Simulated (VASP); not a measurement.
# Timings for ScH11O6I2: PBE and r²SCAN

The system is a periodic cell of composition ScH11O6I2. A run at the r²SCAN level (40 atoms, 3×3×3 k mesh) took 6.4 min in VASP, on one NVIDIA H100 GPU and 4 MPI ranks on an AMD EPYC 7R13 (Zen 3).

Cell: 40 atoms, space group P-1, edges of 8.318, 8.574 and 9.073 Å, angles of 74.6°, 66.6° and 78.8°, 14.25 Å³ per atom. Single points with forces, stress and field gradients, computed with VASP 6.6.1. Settings: a 3×3×3 k mesh; no spin polarisation. Each run used one NVIDIA H100 GPU and 4 MPI ranks on an AMD EPYC 7R13 (Zen 3).

| Method | Basis | Gap (eV) | Pressure (GPa) | Largest force (eV/Å) | Wall time | Notes |
| --- | --- | --- | --- | --- | --- | --- |
| PBE | PAW (H, I, O, Sc_sv), 520 eV | 3.21 | −0.1 | 0.106 | 2.8 min | symmetry off |
| r²SCAN | PAW (H, I, O, Sc_sv), 580 eV | 3.67 | −1.8 | 0.514 | 6.4 min |  |

No ratio is drawn from the two times, since the runs differ in settings. The time of r²SCAN includes a first step with PBE, which took 3.1 min. A busy host probably lengthened the runs of PBE and r²SCAN.

Each step of the r²SCAN run was launched with `mpirun -np 4 vasp_std > vasp.out`.

Each time is the wall time of a single run on a shared host, where other jobs can slow it. Other jobs may have used the GPU too. Gaps are read on the k mesh, which can miss the band edges. The results hold for the settings shown, and need not be converged.
